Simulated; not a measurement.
Timings for Ca2TiN2: PBE and r²SCAN

The system is a crystal of composition Ca2TiN2. A run at the r²SCAN level (5 atoms, 12×12×12 k mesh) needed 2.7 min, on 1 thread of an AMD EPYC (Zen 3).

Cell: 5 atoms, space group Immm, edges of 5.780 Å, angles of 148.6°, 127.8° and 62.2°, 15.76 Å³ per atom. Single points with forces and stress, computed with an electronic-structure code. Settings: a 12×12×12 k mesh; no spin polarisation. Each run used 1 thread of an AMD EPYC (Zen 3).

Method  Basis        Gap (eV)  Pressure (GPa)  Largest force (eV/Å)  Wall time  Notes
PBE     PAW, 420 eV  none      0.0             0.005                 5.2 min    also bands on a path, DOS, Bader charges, populations and fields on a grid
r²SCAN  PAW, 500 eV  none      −1.3            0.029                 2.7 min

No cost ratio is given, since the runs differ in settings.

The r²SCAN run was launched with:
    dft run input.yaml --threads 1 --pin off --max-ram 2560MiB --backend cpu --events-out ev --progress --plain --runs-dir out

Each time is the wall time of a single run on a host shared with other jobs, which makes it rough. The times of the program are those of a development build of December 2026. The results hold for the settings shown, and need not be converged.
